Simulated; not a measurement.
# How long does PBE0 take for C3H5AlO4?

C3H5AlO4 (SMILES [OH][Al-]1([OH])[O]C=CC=[O+]1) has 13 atoms, and is taken here as neutral and with spin multiplicity 3, which need not be its ground state. A run at the PBE0/def2-SVPD level (216 basis functions) needed 24 s, on 2 threads of an Arm Neoverse V1. Every run below took under a minute.

Neighbour distances include: Al–O 1.70 to 1.85 Å, C–O 1.27 Å, C–C 1.40 Å, O–H 0.96 Å. Single point, computed with an electronic-structure code. Settings: def2-SVPD (216 functions); unrestricted. PBE0 took 24 s on 2 threads of an Arm Neoverse V1. Result: energy −659.81326 hartree.

Another geometry was used too. Neighbour distances include: Al–O 1.64 to 1.83 Å, C–O 1.26 Å, C–C 1.39 Å, O–H 0.94 Å. Single point, run with an electronic-structure code. Settings: def2-SVP (141 functions); unrestricted; no search from other starts. r²SCAN-D4 took 7.2 s on 2 threads of an Arm Neoverse V1. Result: energy −660.10201 hartree.

The PBE0/def2-SVPD run was launched with `dft run input.yaml --threads 2 --pin off --max-ram 6090MiB --events-out events.jsonl --progress --plain --runs-dir runs`.

Each time is the wall time of a single run on a host shared with other jobs, which makes it rough. The program was a development build of December 2026, and later builds may differ in speed. Unless noted, its times include a search for a lower state from other starts. The results hold for the settings shown, and need not be converged.
